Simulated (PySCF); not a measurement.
# What BLYP and PBE0 cost for C7H4ClNO

C7H4ClNO (SMILES Clc1nc2ccccc2o1) has 14 atoms, and is taken here as neutral and with spin multiplicity 1. An NMR calculation at the PBE0/6-311G** level (212 basis functions) took 23 s in PySCF, on 1 thread of an Arm Neoverse V1. Every run below took under a minute.

Neighbour distances include: C–Cl 1.68 Å, C–O 1.35 to 1.36 Å, C–N 1.28 to 1.38 Å, C–C 1.38 to 1.41 Å. NMR calculations, run with PySCF 2.14.0 (with in-house routines). Settings: density fitting. Each one ran with 1 thread of an Arm Neoverse V1.
- BLYP (6-31++G**, 208 functions): 53 s; mean C shielding 65.1 ppm, mean H shielding 24.36 ppm, HOMO–LUMO gap 4.15 eV
- OLYP (pcSseg-1, 197 functions; also field gradients and a triplet excitation): 46 s; mean C shielding 52.3 ppm, mean H shielding 24.15 ppm, HOMO–LUMO gap 4.22 eV
- PBE0 (6-311G**, 212 functions): 23 s; mean C shielding 53.7 ppm, mean H shielding 24.31 ppm, HOMO–LUMO gap 6.00 eV

No ratio to BLYP/6-31++G** is drawn for PBE0/6-311G**, since the runs differ in settings.

Each time is the wall time of a single run on a host shared with other jobs, which makes it rough. Results belong to these settings; their convergence is not shown here.
